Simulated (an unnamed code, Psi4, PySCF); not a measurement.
# What PBE and CCSD(T) cost for InH5S

InH5S (SMILES [SH2+][InH3-]) has 7 atoms, and is taken here as neutral and with spin multiplicity 1. A run at the CCSD(T)/def2-TZVPP level (162 basis functions) needed 6.5 s in the unnamed code, on 4 threads of an AMD EPYC 9R45 (Zen 5).

Neighbour distances: In–S 2.85 Å, In–H 1.73 Å, S–H 1.34 Å. Single points, computed with the unnamed code. Settings: core potential. Each one ran with 4 threads of an AMD EPYC 9R45 (Zen 5).

| Method | Basis | Energy (hartree) | Correlation energy (hartree) | HOMO–LUMO gap (eV) | Dipole (D) | Wall time | Notes |
| --- | --- | --- | --- | --- | --- | --- | --- |
| LDA | def2-TZVPP (162 functions) | −589.56319 | – | 4.88 | – | 0.35 s |  |
| revPBE-D4 | def2-TZVPP (162 functions) | −591.29738 | – | 5.02 | – | 0.50 s |  |
| B97M-V | def2-TZVPP (162 functions) | −591.21874 | – | 5.53 | – | 1.9 s |  |
| r²SCAN-D4 | def2-TZVPP (162 functions) | −591.35056 | – | 5.62 | 3.02 | 1.1 s | also forces |
| HSE06-D4 | def2-TZVPP (162 functions) | −591.15661 | – | 6.18 | – | 0.75 s |  |
| PBE0-D4 | def2-TZVPP (162 functions) | −591.16674 | – | 6.93 | – | 0.65 s |  |
| r²SCANh-D4 | def2-TZVPP (162 functions) | −591.33510 | – | 6.42 | – | 0.95 s |  |
| B2PLYP | def2-TZVPP (162 functions) | −590.95793 | – | – | – | 1.2 s | 9 frozen orbitals |
| MP2 | def2-QZVPP (302 functions) | −590.35224 | −0.70990 | – | – | 2.6 s | 9 frozen orbitals |
| RPA@PBE | def2-TZVPP (162 functions) | −590.42416 | −0.83385 | – | – | 1.1 s | 9 frozen orbitals |
| CCSD(T) | def2-TZVPP (162 functions) | −590.18547 | −0.55626 | – | – | 6.5 s | 9 frozen orbitals |

At the same numerical settings on the same kind of machine, B2PLYP/def2-TZVPP took about 0.65 times as long as B97M-V/def2-TZVPP, RPA@PBE/def2-TZVPP about 0.59 times and CCSD(T)/def2-TZVPP about 3.5 times. A ratio under one can come from fewer iterations or a quieter host. No ratio to B97M-V/def2-TZVPP is drawn for the other higher levels, because of different settings or a very short run.

Another geometry was used too. Neighbour distances: In–S 2.71 Å, In–H 1.69 to 1.70 Å, S–H 1.33 Å. Single points, computed with Psi4 1.11. Settings: core potential.

| Method | Basis | Energy (hartree) | Correlation energy (hartree) | HOMO–LUMO gap (eV) | Dipole (D) | Notes |
| --- | --- | --- | --- | --- | --- | --- |
| TPSS | def2-SVP (69 functions) | −591.11030 | – | 5.68 | 3.41 | also forces |
| HF | def2-SVP (69 functions) | −589.47634 | – | 12.72 | 3.29 | also forces |
| PBE0 | def2-SVP (69 functions) | −591.00978 | – | 7.22 | 3.39 |  |
| DSD-PBEP86 | def2-SVPD (99 functions) | −590.37267 | – | – | – | 9 frozen orbitals; density fitting for correlation |
| MP2 | def2-TZVP (117 functions) | −590.11018 | −0.48728 | – | – | 9 frozen orbitals |
| MP3 | def2-SVPD (99 functions) | −589.79298 | −0.31120 | – | – | 9 frozen orbitals |

No ratio to TPSS/def2-SVP is drawn for the higher levels, since the runs differ in hardware and settings. A busy host probably lengthened the run of MP3/def2-SVPD.

Another geometry was used too. Neighbour distances: In–S 2.87 Å, In–H 1.73 Å, S–H 1.34 Å. Single points, computed with PySCF 2.14.0. Settings: def2-TZVPP (162 functions); core potential. Each run used 1 thread of an AMD EPYC 9R45 (Zen 5).

| Method | Energy (hartree) | Correlation energy (hartree) | HOMO–LUMO gap (eV) | Dipole (D) | Notes |
| --- | --- | --- | --- | --- | --- |
| PBE-D4 | −591.12842 | – | 4.97 | 2.99 |  |
| r²SCAN-D4 | −591.35010 | – | 5.56 | 3.00 |  |
| PBE0-D4 | −591.16637 | – | 6.92 | 2.95 |  |
| B2PLYP | −590.95757 | – | – | – | 9 frozen orbitals |
| MP2 | −590.13349 | −0.50453 | – | – | 9 frozen orbitals |

No ratio to PBE-D4 is drawn for the higher levels, since the runs differ in settings.

The CCSD(T)/def2-TZVPP run was launched with `dft run in.yaml --threads 4 --pin off --events-out ev --progress --plain --max-ram 10444MiB`.

Times are wall-clock times, each measured once on a host shared with other jobs, which makes it rough. The times of the unnamed code are those of a development build of December 2026. Unless noted, its times include a search for a lower state from other starts. The results hold for the settings shown, and need not be converged.
